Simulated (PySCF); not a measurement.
# How long does PBE0 take for C4H9S?

C4H9S (SMILES CC(C)C[S-]) has 14 atoms, and is taken here with a charge of −1 and with spin multiplicity 1. An NMR calculation at the PBE0/pcSseg-1 level (137 basis functions) finished in 22 s in PySCF, on 1 thread of an Arm Neoverse N1.

Neighbour distances: C–S 1.81 Å, C–C 1.52 to 1.53 Å, C–H 1.09 to 1.10 Å. NMR calculations, computed with PySCF 2.14.0 (with in-house routines). Settings: pcSseg-1 (137 functions); density fitting. Each one ran with 1 thread of an Arm Neoverse N1.
- PBE: 26 s; mean C shielding 145.0 ppm, mean H shielding 30.07 ppm, HOMO–LUMO gap 2.60 eV
- PBE0 (also field gradients and a triplet excitation): 22 s; mean C shielding 151.4 ppm, mean H shielding 30.33 ppm, HOMO–LUMO gap 4.54 eV

No cost ratio is given, since the runs differ in settings.

Each time is the wall time of a single run on a shared host, where other jobs can slow it. Results belong to these settings; their convergence is not shown here.
